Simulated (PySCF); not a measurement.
The cost of calculations on C6H13Cl

C6H13Cl (SMILES CCC(C)(Cl)CC) has 20 atoms, and is taken here as neutral and with spin multiplicity 1. A TDDFT calculation at the PBE0/def2-SVPD level (251 basis functions) took 92 s in PySCF, on 1 thread of an Intel Xeon Platinum 8259CL (Cascade Lake). Every run below took under five minutes.

Neighbour distances: C–Cl 1.81 Å, C–C 1.52 to 1.53 Å, C–H 1.09 Å. TDDFT calculations with polarisability, run with PySCF 2.14.0 (with in-house routines). Settings: density fitting. Hardware for each run: 1 thread of an Intel Xeon Platinum 8259CL (Cascade Lake).

Method   Basis                      Lowest singlet excitation (eV)  HOMO–LUMO gap (eV)  Wall time  Notes
LC-ωPBE  6-311G** (212 functions)   7.84                            14.27               82 s       3 singlets and 5 triplets; Tamm–Dancoff
PBE0     def2-SVPD (251 functions)  7.29                            8.71                92 s       6 singlets and 2 triplets; also fields on a grid

No cost ratio is given, since the runs differ in settings.

Each time is the wall time of a single run on a shared host, where other jobs can slow it. The results hold for the settings shown, and need not be converged.
